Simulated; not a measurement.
# How long does CCSD(T) take for ZrH2O2Cl2?

ZrH2O2Cl2 has 7 atoms, and is taken here as neutral and with spin multiplicity 3, which need not be its ground state. A run at the CCSD(T)/def2-SVP level (105 basis functions) needed 29 s, on 2 threads of an Intel Xeon 6975P-C (Granite Rapids). Every run below took under five minutes.

Neighbour distances: Zr–Cl 2.37 Å, Zr–O 1.90 Å, O–H 0.96 Å. Single points, run with an electronic-structure code. Settings: def2-TZVP (188 functions); unrestricted; no search from other starts; core potential. Hardware for each run: 4 threads of an Arm Neoverse V2.
- PBE-D4 (started from an earlier run): 8.0 s; energy −1118.79189 hartree
- r²SCAN-D4 (started from an earlier run): 20 s; energy −1119.19308 hartree
- PBE0-D4: 15 s; energy −1118.81978 hartree

No ratio to PBE-D4 is drawn for r²SCAN-D4 or PBE0-D4, because of different settings or a start from an earlier run.

Another geometry was used too. Neighbour distances: Zr–Cl 2.59 Å, Zr–O 1.91 Å, O–H 0.96 Å. Single points, computed with an electronic-structure code. Settings: unrestricted; core potential. Each run used 2 threads of an Intel Xeon 6975P-C (Granite Rapids).
- MP2 (def2-TZVPP, 230 functions; 12 frozen orbitals): 12 s; energy −1117.87593 hartree, correlation energy −1.18389 hartree
- CCSD(T) (def2-SVP, 105 functions; 12 frozen orbitals): 29 s; energy −1117.09756 hartree, correlation energy −0.91817 hartree

No ratio is drawn from the two times, since the runs differ in settings.

Another geometry was used too. Neighbour distances: Zr–Cl 2.36 Å, Zr–O 1.89 Å, O–H 0.95 Å. Single point, computed with an electronic-structure code. Settings: def2-TZVPP (230 functions); unrestricted; core potential. RPA@HF (no frozen orbitals) took 2.8 min on 4 threads of an Arm Neoverse V2. Result: energy −1118.40749 hartree, correlation energy −1.79007 hartree.

The CCSD(T)/def2-SVP run was launched with `dft run input.yaml --threads 2 --pin off --max-ram 5220MiB --events-out events.jsonl --progress --plain --runs-dir runs`.

Times are wall-clock times, each measured once on a shared host, where other jobs can slow it. The program was a development build of December 2026, and later builds may differ in speed. Unless noted, its times include a search for a lower state from other starts. The results hold for the settings shown, and need not be converged.
